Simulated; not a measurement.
# CH6BN: results and run times by method

CH6BN has 9 atoms, and is taken here as neutral and with spin multiplicity 1. A run at the CCSD(T)/def2-TZVPP level (177 basis functions) took 44 s, on 2 threads of an Arm Neoverse N1. Every run below took under a minute.

Neighbour distances include: C–N 1.30 Å, B–C 1.54 Å, N–H 1.01 Å, C–H 1.09 Å. Single points, run with an electronic-structure code. Hardware for each run: 2 threads of an Arm Neoverse N1.

| Method | Basis | Energy (hartree) | Correlation energy (hartree) | HOMO–LUMO gap (eV) | Dipole (D) | Wall time | Notes |
| --- | --- | --- | --- | --- | --- | --- | --- |
| LDA | def2-TZVPP (177 functions) | −120.18786 | – | 4.23 | – | 1.4 s |  |
| BLYP-D4 | def2-TZVPP (177 functions) | −121.27870 | – | 4.32 | – | 2.9 s |  |
| B97M-V | def2-TZVPP (177 functions) | −121.32696 | – | 4.86 | – | 11 s |  |
| r²SCAN-D4 | def2-TZVPP (177 functions) | −121.25030 | – | 4.79 | 5.77 | 6.0 s | also forces |
| BHLYP-D4 | def2-TZVPP (177 functions) | −121.25364 | – | 8.78 | – | 3.1 s |  |
| HSE06-D4 | def2-TZVPP (177 functions) | −121.16686 | – | 5.71 | – | 3.6 s |  |
| PBE0-D4 | def2-TZVPP (177 functions) | −121.17469 | – | 6.49 | – | 3.3 s |  |
| PBE-QIDH | def2-TZVPP (177 functions) | −121.14869 | – | – | – | 5.5 s | 3 frozen orbitals |
| MP2 | def2-QZVPP (351 functions) | −121.03301 | −0.53314 | – | – | 21 s | 3 frozen orbitals |
| RPA@PBE | def2-TZVPP (177 functions) | −121.32578 | −0.86914 | – | – | 6.0 s | 3 frozen orbitals |
| CCSD(T) | def2-TZVPP (177 functions) | −121.05190 | −0.55803 | – | – | 44 s | 3 frozen orbitals |

On like hardware and at like settings, PBE-QIDH/def2-TZVPP took about 3.8 times as long as LDA/def2-TZVPP, RPA@PBE/def2-TZVPP about 4.1 times and CCSD(T)/def2-TZVPP about 30 times. No ratio to LDA/def2-TZVPP is drawn for r²SCAN-D4/def2-TZVPP or MP2/def2-QZVPP, since the runs differ in settings.

The CCSD(T)/def2-TZVPP run was launched with `dft run in.yaml --threads 2 --pin off --events-out ev --progress --plain --max-ram 4352MiB`.

Each time is the wall time of a single run on a host shared with other jobs, which makes it rough. The times of the program are those of a development build of December 2026. Unless noted, its times include a search for a lower state from other starts. Results belong to these settings; their convergence is not shown here.
